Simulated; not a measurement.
# CH12F4Si9 at 10 levels of theory: results, times and hardware

CH12F4Si9 has 26 atoms, and is taken here as neutral and with spin multiplicity 1. A run at the CCSD(T)/def2-SVP level (242 basis functions) took 9.9 s, on one NVIDIA H100 GPU and 4 threads of an AMD EPYC 7R13 (Zen 3). Every run below took under a minute.

Neighbour distances include: Si–Si 2.34 to 2.37 Å, Si–F 1.64 Å, Si–C 1.94 Å, C–F 1.34 Å. Single points, run with an electronic-structure code. Each one ran with one NVIDIA H100 GPU and 4 threads of an AMD EPYC 7R13 (Zen 3).

| Method | Basis | Energy (hartree) | Dipole (D) | Wall time | Notes |
| --- | --- | --- | --- | --- | --- |
| LDA | def2-TZVPP | −3037.23012 | 3.30 | 3.7 s | also forces |
| PBE-D4 | def2-TZVPP | −3048.83310 | 3.06 | 3.8 s | also forces |
| B97M-V | def2-TZVPP | −3049.75765 | 2.99 | 6.5 s | also forces |
| r²SCAN-D4 | def2-TZVPP | −3050.15223 | 3.23 | 4.6 s | also forces |
| B3LYP-D4 | def2-TZVPP | −3050.78511 | 3.45 | 4.7 s | also forces |
| PBE0-D4 | def2-TZVPP | −3049.08457 | 3.44 | 3.6 s | also forces |
| ωB97M-V | def2-TZVPP | −3050.23339 | 3.46 | 7.7 s | also forces |
| B2PLYP | def2-TZVPP | −3049.19168 | – | 6.0 s |  |
| MP2 | def2-TZVPP | −3045.60784 | – | 4.4 s |  |
| CCSD(T) | def2-SVP (242 functions) | −3043.84546 | – | 9.9 s |  |

No ratio to PBE-D4/def2-TZVPP is drawn for the higher levels, because of different settings or a GPU on a shared host.

Each time is the wall time of a single run on a shared host, where other jobs can slow it. Other jobs may have used the GPU too. The program was a development build of December 2026, and later builds may differ in speed. Unless noted, its times include a search for a lower state from other starts. Results belong to these settings; their convergence is not shown here.
